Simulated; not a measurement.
# C2H8MgSn at 3 levels of theory: results, times and hardware

C2H8MgSn has 12 atoms, and is taken here as neutral and with spin multiplicity 1. A run at the CCSD(T)/def2-SVP level (112 basis functions) finished in 22 s, on 2 threads of an Arm Neoverse V1. Every run below took under a minute.

Neighbour distances include: Mg–Sn 2.76 Å, Sn–C 2.34 Å, Mg–C 2.52 Å, C–C 1.53 Å. Single points, run with an electronic-structure code. Settings: core potential. Hardware for each run: 2 threads of an Arm Neoverse V1.
- PBE0 (def2-TZVPD, 237 functions; also forces): 11 s; energy −495.20935 hartree, HOMO–LUMO gap 5.97 eV, dipole 1.86 D
- MP2 (def2-TZVPP, 256 functions; 7 frozen orbitals): 7.8 s; energy −494.26355 hartree, correlation energy −0.91325 hartree
- CCSD(T) (def2-SVP, 112 functions; 7 frozen orbitals): 22 s; energy −493.71744 hartree, correlation energy −0.53762 hartree

No ratio to PBE0/def2-TZVPD is drawn for MP2/def2-TZVPP or CCSD(T)/def2-SVP, since the runs differ in settings.

The CCSD(T)/def2-SVP run was launched with `dft run input.yaml --threads 2 --pin off --max-ram 4350MiB --events-out events.jsonl --progress --plain --runs-dir runs`.

Times are wall-clock times, each measured once on a host shared with other jobs, which makes it rough. The times of the program are those of a development build of December 2026. Unless noted, its times include a search for a lower state from other starts. Results belong to these settings; their convergence is not shown here.
